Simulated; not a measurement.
C2H6AlI: results and run times by method

C2H6AlI has 10 atoms, and is taken here as neutral and with spin multiplicity 1. A run at the CCSD(T)/def2-TZVP level (185 basis functions) took 17 s, on one NVIDIA H100 GPU and 2 threads of an AMD EPYC 7R13 (Zen 3), building on an earlier run. Every run below took under a minute.

Neighbour distances: Al–I 2.51 Å, Al–C 1.96 Å, C–H 1.11 Å. Single points, run with an electronic-structure code. Settings: def2-TZVP (185 functions); no search from other starts; core potential; started from an earlier run.

Method     Energy (hartree)  Correlation energy (hartree)  HOMO–LUMO gap (eV)  Wall time  Hardware                                            Notes
PBE-D4     −619.81429        –                             4.42                2.0 s      2 threads, AMD EPYC 7R13 (Zen 3)
revPBE-D4  −620.05711        –                             4.49                1.9 s      2 threads, AMD EPYC 7R13 (Zen 3)
B97M-V     −620.00277        –                             4.94                7.5 s      2 threads, AMD EPYC 7R13 (Zen 3)
r²SCAN-D4  −620.11664        –                             5.01                3.9 s      2 threads, AMD EPYC 7R13 (Zen 3)
HF         −617.92577        –                             11.60               2.7 s      2 threads, AMD EPYC 7R13 (Zen 3)
LC-ωPBE    −619.98127        –                             10.89               2.7 s      2 threads, AMD EPYC 7R13 (Zen 3)
ωB97M-V    −619.98881        –                             10.04               8.5 s      2 threads, AMD EPYC 7R13 (Zen 3)
ωB97X-V    −620.00133        –                             10.43               8.0 s      2 threads, AMD EPYC 7R13 (Zen 3)
RPA@PBE    −619.22550        −1.34000                      –                   4.9 s      2 threads, AMD EPYC 7R13 (Zen 3)                    11 frozen orbitals
CCSD(T)    −618.87541        −0.94963                      –                   17 s       1 × NVIDIA H100 + 2 threads, AMD EPYC 7R13 (Zen 3)  11 frozen orbitals

No ratio to PBE-D4 is drawn for the higher levels, because of different hardware or a start from an earlier run.

The CCSD(T) run was launched with:
    dft run in.yaml --threads 2 --pin off --events-out ev --progress --plain --max-ram 32768MiB --backend cuda --devices 0, --max-vram 18GiB

Times are wall-clock times, each measured once on a host shared with other jobs, which makes it rough. Other jobs may have used the GPU too. The times of the program are those of a development build of December 2026. The results hold for the settings shown, and need not be converged.
